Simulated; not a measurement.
# What PBE and MP2 cost for As3P3

As3P3 has 6 atoms, and is taken here as neutral and with spin multiplicity 5, which need not be its ground state. A run at the MP2/def2-TZVP level (255 basis functions) finished in 21 s, on 4 threads of an AMD EPYC 7B13 (Zen 3), building on an earlier run.

Neighbour distances: As–P 2.32 to 2.44 Å, P–P 2.17 Å. Single points, run with an electronic-structure code. Settings: unrestricted; no search from other starts. Each one ran with 4 threads of an AMD EPYC 7B13 (Zen 3).

| Method | Basis | Energy (hartree) | Correlation energy (hartree) | Wall time | Notes |
| --- | --- | --- | --- | --- | --- |
| PBE-D4 | def2-TZVP (255 functions) | −7730.30005 | – | 7.0 s | started from an earlier run |
| B97M-V | def2-TZVP (255 functions) | −7730.22218 | – | 25 s | started from an earlier run |
| r²SCAN-D4 | def2-TZVP (255 functions) | −7731.64057 | – | 16 s | started from an earlier run |
| HF | STO-3G (81 functions) | −7638.65135 | – | 1.4 s |  |
| PBE0-D4 | def2-TZVP (255 functions) | −7730.55601 | – | 18 s | started from an earlier run |
| MP2 | def2-TZVP (255 functions) | −7725.99755 | −1.13227 | 21 s | 42 frozen orbitals; started from an earlier run |

No ratio to PBE-D4/def2-TZVP is drawn for the higher levels, because of a start from an earlier run. ⟨S²⟩ of the unrestricted determinant reaches 6.19, against 6.00 for a pure spin state.

The MP2/def2-TZVP run was launched with `dft run in.yaml --threads 4 --pin off --events-out ev --progress --plain --max-ram 4787MiB`.

Each time is the wall time of a single run on a host shared with other jobs, which makes it rough. The times of the program are those of a development build of December 2026. Results belong to these settings; their convergence is not shown here.
